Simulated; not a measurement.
# Timings for Ga3Al4BAs8: PBEsol and r²SCAN

The system is a crystal of composition Ga3Al4BAs8. A relaxation of cell and atoms at the r²SCAN level (16 atoms, 6×6×6 k mesh) finished in 4.9 min, on 2 threads of an Intel Xeon 6975P-C (Granite Rapids).

Starting cell: 16 atoms, space group R3m, edges of 7.897 Å, angles of 59.7°, 21.63 Å³ per atom. Relaxation of cell and atoms, run with an electronic-structure code. Settings: plane waves to 500 eV with PAW; a 6×6×6 k mesh; no spin polarisation. r²SCAN took 4.9 min on 2 threads of an Intel Xeon 6975P-C (Granite Rapids). Result: relaxed volume 21.63 Å³/atom, gap 0.88 eV.

Starting cell: 16 atoms, space group R3m, edges of 7.889 Å, angles of 59.7°, 21.53 Å³ per atom. Relaxation of cell and atoms, computed with an electronic-structure code. Settings: plane waves to 420 eV with PAW; a 6×6×6 k mesh; no spin polarisation. PBEsol took 13 min on 2 threads of an AMD EPYC (Zen 3). Result: relaxed volume 21.52 Å³/atom, gap 0.52 eV.

The r²SCAN run was launched with `dft run input.yaml --threads 2 --pin off --max-ram 5120MiB --backend cpu --events-out ev --progress --plain --runs-dir out`.

Each time is the wall time of a single run on a shared host, where other jobs can slow it. The program was a development build of December 2026, and later builds may differ in speed. Gaps are read on the k mesh, which can miss the band edges. Results belong to these settings; their convergence is not shown here.
